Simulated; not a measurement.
# Timings for BPNH7O: r²SCAN, CCSD(T) and more

BPNH7O (SMILES [NH3+][BH2-]OP) has 11 atoms, and is taken here as neutral and with spin multiplicity 1. A run at the CCSD(T)/def2-SVP level (95 basis functions) needed 4.2 s, on 2 threads of an Arm Neoverse V2. Every run below took under ten seconds.

Neighbour distances include: P–O 1.66 Å, B–O 1.45 Å, B–N 1.68 Å, P–H 1.43 to 1.44 Å. Single points, run with an electronic-structure code. Each one ran with 2 threads of an Arm Neoverse V2.

| Method | Basis | Energy (hartree) | Correlation energy (hartree) | HOMO–LUMO gap (eV) | Dipole (D) | Wall time | Notes |
| --- | --- | --- | --- | --- | --- | --- | --- |
| PBE0 | def2-TZVPD (220 functions) | −500.19961 | – | 5.96 | 4.62 | 5.7 s | also forces |
| MP2 | def2-TZVPP (233 functions) | −499.68061 | −0.74429 | – | – | 3.6 s | 8 frozen orbitals |
| CCSD(T) | def2-SVP (95 functions) | −499.28125 | −0.65816 | – | – | 4.2 s | 8 frozen orbitals |

No ratio to PBE0/def2-TZVPD is drawn for MP2/def2-TZVPP or CCSD(T)/def2-SVP, since the runs differ in settings.

Another geometry was used too. Neighbour distances include: P–O 1.61 Å, B–O 1.45 Å, B–N 1.66 Å, P–H 1.41 Å. Single point, computed with an electronic-structure code. Settings: def2-SVP (95 functions); no search from other starts. r²SCAN-D4 took 1.4 s on 2 threads of an Arm Neoverse V2. Result: energy −500.08099 hartree.

The CCSD(T)/def2-SVP run was launched with `dft run input.yaml --threads 2 --pin off --max-ram 4350MiB --events-out events.jsonl --progress --plain --runs-dir runs`.

Each time is the wall time of a single run on a host shared with other jobs, which makes it rough. The times of the program are those of a development build of December 2026. Unless noted, its times include a search for a lower state from other starts. Results belong to these settings; their convergence is not shown here.
